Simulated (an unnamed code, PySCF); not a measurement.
# How long does CCSD(T) take for C5H6BF2N?

C5H6BF2N (SMILES FB(F)Cn1cccc1) has 15 atoms, and is taken here as neutral and with spin multiplicity 1. A run at the CCSD(T)/def2-SVP level (156 basis functions) took 52 s in the unnamed code, on 4 threads of an Arm Neoverse V2.

Neighbour distances include: B–F 1.31 to 1.32 Å, C–N 1.37 to 1.44 Å, C–C 1.38 to 1.42 Å, B–C 1.57 Å. NMR calculations, run with PySCF 2.14.0 (with in-house routines). Settings: pcSseg-1 (183 functions); density fitting. Hardware for each run: 1 thread of an Arm Neoverse N1.

| Method | Mean C shielding (ppm) | Mean H shielding (ppm) | HOMO–LUMO gap (eV) | Notes |
| --- | --- | --- | --- | --- |
| KT3 | 88.2 | 26.02 | 4.06 |  |
| PBE0 | 81.4 | 25.83 | 6.11 | also field gradients |

Another geometry was used too. Neighbour distances include: B–F 1.32 Å, C–N 1.38 to 1.45 Å, C–C 1.38 to 1.42 Å, B–C 1.58 Å. Single points, run with the unnamed code. Hardware for each run: 4 threads of an Arm Neoverse V2.

| Method | Basis | Energy (hartree) | Correlation energy (hartree) | Wall time | Notes |
| --- | --- | --- | --- | --- | --- |
| MP2 | def2-TZVPP (363 functions) | −472.74123 | −1.59532 | 10 s | 9 frozen orbitals |
| CCSD(T) | def2-SVP (156 functions) | −471.95921 | −1.36101 | 52 s | 9 frozen orbitals |

No cost ratio is given, since the runs differ in settings.

Another geometry was used too. Neighbour distances include: B–F 1.31 to 1.32 Å, C–N 1.36 to 1.44 Å, C–C 1.37 to 1.41 Å, B–C 1.59 Å. Single point, run with the unnamed code. Settings: def2-SVP (156 functions); no search from other starts. r²SCAN-D4 took 2.0 s on 4 threads of an Arm Neoverse V2. Result: energy −472.94657 hartree.

The CCSD(T)/def2-SVP run was launched with `dft run input.yaml --threads 4 --pin off --max-ram 7830MiB --events-out events.jsonl --progress --plain --runs-dir runs`.

Times are wall-clock times, each measured once on a host shared with other jobs, which makes it rough. The times of the unnamed code are those of a development build of December 2026. Unless noted, its times include a search for a lower state from other starts. The results hold for the settings shown, and need not be converged.
